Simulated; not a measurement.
# How long does HSE06 take for LiAl15N15?

The system is a supercell of composition LiAl15N15. A run at the HSE06 level (31 atoms, 1×1×1 shifted k mesh) took 19 s, on one NVIDIA H100 GPU and 2 threads of an AMD EPYC 7R13 (Zen 3), building on an earlier run. Every run below took under a minute.

Cell: 31 atoms, edges of 6.260, 6.260 and 10.036 Å, angles of 90°, 90° and 120°, 10.99 Å³ per atom. Single points with forces, run with an electronic-structure code. Settings: a 1×1×1 shifted k mesh; spin-polarised; total moment held. Each run used one NVIDIA H100 GPU and 2 threads of an AMD EPYC 7R13 (Zen 3).
- PBE (plane waves to 550 eV with PAW): 6.2 s; gap 1.22 eV, largest force 0.027 eV/Å, net moment 1.00 μB
- r²SCAN (plane waves to 500 eV with PAW): 6.6 s; gap 1.68 eV, largest force 0.205 eV/Å, net moment 1.00 μB
- HSE06 (plane waves to 420 eV with PAW; started from an earlier run; also populations, field gradients and analysis of states): 19 s; gap 2.17 eV, largest force 0.269 eV/Å, net moment 1.00 μB

No ratio to PBE is drawn for r²SCAN or HSE06, since the runs differ in settings.

Each time is the wall time of a single run on a shared host, where other jobs can slow it. Other jobs may have used the GPU too. The times of the program are those of a development build of December 2026. With spin, its times can include a search for a lower state. Gaps lie between the cell's highest filled and lowest empty level on the k mesh. The 1×1×1 mesh is coarse, and a denser one would cost more. Results belong to these settings; their convergence is not shown here.
